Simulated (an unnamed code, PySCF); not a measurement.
C3H6B2F2O at 4 levels of theory: results, times and hardware

C3H6B2F2O (SMILES CBOC=CB(F)F) has 14 atoms, and is taken here as neutral and with spin multiplicity 1. A run at the CCSD(T)/def2-SVP level (142 basis functions) needed 31 s in the unnamed code, on 4 threads of an Arm Neoverse V2.

Neighbour distances include: C–O 1.35 Å, B–F 1.33 Å, B–O 1.37 Å, C–C 1.35 Å. Single points, computed with the unnamed code. Hardware for each run: 4 threads of an Arm Neoverse V2.

Method   Basis                       Energy (hartree)  Correlation energy (hartree)  Wall time  Notes
MP2      def2-TZVPP (332 functions)  −441.96913        −1.40406                      6.9 s      8 frozen orbitals
CCSD(T)  def2-SVP (142 functions)    −441.23258        −1.19333                      31 s       8 frozen orbitals

No cost ratio is given, since the runs differ in settings.

Another geometry was used too. Neighbour distances include: C–O 1.33 Å, B–F 1.32 Å, B–O 1.34 Å, C–C 1.34 Å. NMR calculation with field gradients, run with PySCF 2.14.0 (with in-house routines). Settings: pcSseg-1 (166 functions); density fitting; PBE0. Result: mean C shielding 90.9 ppm, mean H shielding 28.39 ppm, HOMO–LUMO gap 6.60 eV.

Another geometry was used too. Neighbour distances include: C–O 1.33 Å, B–F 1.32 Å, B–O 1.35 Å, C–C 1.34 Å. Single point, computed with the unnamed code. Settings: def2-SVP (142 functions); no search from other starts. r²SCAN-D4 took 1.5 s on 4 threads of an Arm Neoverse V2. Result: energy −442.13622 hartree.

The CCSD(T)/def2-SVP run was launched with:
    dft run input.yaml --threads 4 --pin off --max-ram 7830MiB --events-out events.jsonl --progress --plain --runs-dir runs

Each time is the wall time of a single run on a shared host, where other jobs can slow it. The times of the unnamed code are those of a development build of December 2026. Unless noted, its times include a search for a lower state from other starts. The results hold for the settings shown, and need not be converged.
